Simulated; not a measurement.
# Timings for S8: PBEsol, CAM-B3LYP and more

S8 (SMILES S1SSSSSSS1) has 8 atoms, and is taken here as neutral and with spin multiplicity 3, which need not be its ground state. A run at the CAM-B3LYP-D3(BJ)-ATM/def2-TZVPD level (368 basis functions) finished in 61 s, on one NVIDIA H100 GPU and 2 threads of an AMD EPYC 7R13 (Zen 3). Every run below took under ten minutes.

Neighbour distances: S–S 2.04 Å. Single points, computed with an electronic-structure code. Settings: unrestricted. Hardware for each run: one NVIDIA H100 GPU and 2 threads of an AMD EPYC 7R13 (Zen 3).

| Method | Basis | Energy (hartree) | Dipole (D) | Wall time | Notes |
| --- | --- | --- | --- | --- | --- |
| PBEsol | cc-pVTZ-DK (272 functions) | −3187.96066 | – | 69 s |  |
| revPBE | aug-pcseg-2 (400 functions) | −3185.09845 | – | 5.2 min |  |
| CAM-B3LYP-D3(BJ)-ATM | def2-TZVPD (368 functions) | −3185.65760 | 0.49 | 61 s | also forces |

No ratio to PBEsol/cc-pVTZ-DK is drawn for CAM-B3LYP-D3(BJ)-ATM/def2-TZVPD, since the runs differ in settings.

The CAM-B3LYP-D3(BJ)-ATM/def2-TZVPD run was launched with `dft run in.yaml --threads 2 --pin off --events-out ev --progress --plain --max-ram 32768MiB --backend cuda --devices 0, --max-vram 18GiB`.

Times are wall-clock times, each measured once on a shared host, where other jobs can slow it. Other jobs may have used the GPU too. The times of the program are those of a development build of December 2026. Unless noted, its times include a search for a lower state from other starts. Results belong to these settings; their convergence is not shown here.
